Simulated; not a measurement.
# The cost of calculations on BNH5SOF

BNH5SOF has 10 atoms, and is taken here as neutral and with spin multiplicity 1. A geometry optimisation at the B3LYP/6-31G* level (89 basis functions) finished in 78 s, on 2 threads of an Arm Neoverse V1. Every run below took under five minutes.

Neighbour distances at the start include: B–S 1.87 Å, B–F 1.33 Å, B–O 1.35 Å, S–H 1.35 Å. No bond of normal length joins BH2SOF and NH3, which come within 2.61 Å. Geometry optimisation, run with an electronic-structure code. Settings: 6-31G* (89 functions). B3LYP took 78 s on 2 threads of an Arm Neoverse V1. Result: energy −656.00985 hartree, dipole 4.72 D.

Neighbour distances at the start include: B–S 1.87 Å, B–F 1.33 Å, B–O 1.34 Å, S–H 1.36 Å. No bond of normal length joins BH2SOF and NH3, which come within 2.60 Å. Geometry optimisation, run with an electronic-structure code. Settings: def2-SVP (99 functions). LDA took 17 s on 2 threads of an Intel Xeon 6975P-C (Granite Rapids). Result: energy −652.41779 hartree, dipole 4.37 D.

The B3LYP/6-31G* run was launched with `dft run input.yaml --threads 2 --pin off --max-ram 3072MiB --backend cpu --events-out ev --progress --plain --runs-dir out`.

Each time is the wall time of a single run on a shared host, where other jobs can slow it. The program was a development build of December 2026, and later builds may differ in speed. Unless noted, its times include a search for a lower state from other starts. The results hold for the settings shown, and need not be converged.
